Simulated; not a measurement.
# GaNH3OCl: results and run times by method

GaNH3OCl (SMILES N[O][GaH][Cl]) has 7 atoms, and is taken here as neutral and with spin multiplicity 1. A run at the CCSD(T)/def2-TZVP level (165 basis functions) finished in 37 s, on 2 threads of an Intel Xeon Platinum 8488C (Sapphire Rapids).

Neighbour distances include: Ga–Cl 2.08 Å, Ga–O 1.81 Å, N–O 1.45 Å, Ga–H 1.53 Å. Single points, computed with an electronic-structure code. Hardware for each run: 2 threads of an Intel Xeon Platinum 8488C (Sapphire Rapids).

| Method | Basis | Energy (hartree) | Wall time | Notes |
| --- | --- | --- | --- | --- |
| r²SCAN-D4 | def2-SVP (93 functions) | −2516.24842 | 0.99 s | no search from other starts |
| HF | STO-3G (40 functions) | −2484.82639 | 0.20 s |  |

No ratio is drawn from the two times, since the runs differ in settings.

Another geometry was used too. Neighbour distances include: Ga–Cl 2.15 Å, Ga–O 1.79 Å, N–O 1.45 Å, Ga–H 1.54 Å. Single point, computed with an electronic-structure code. Settings: def2-TZVP (165 functions). CCSD(T) (16 frozen orbitals) took 37 s on 2 threads of an Intel Xeon Platinum 8488C (Sapphire Rapids). Result: energy −2514.80162 hartree, correlation energy −0.91185 hartree.

The CCSD(T)/def2-TZVP run was launched with `dft run input.yaml --threads 2 --pin off --max-ram 4350MiB --events-out events.jsonl --progress --plain --runs-dir runs`.

Times are wall-clock times, each measured once on a shared host, where other jobs can slow it. The program was a development build of December 2026, and later builds may differ in speed. Unless noted, its times include a search for a lower state from other starts. Results belong to these settings; their convergence is not shown here.
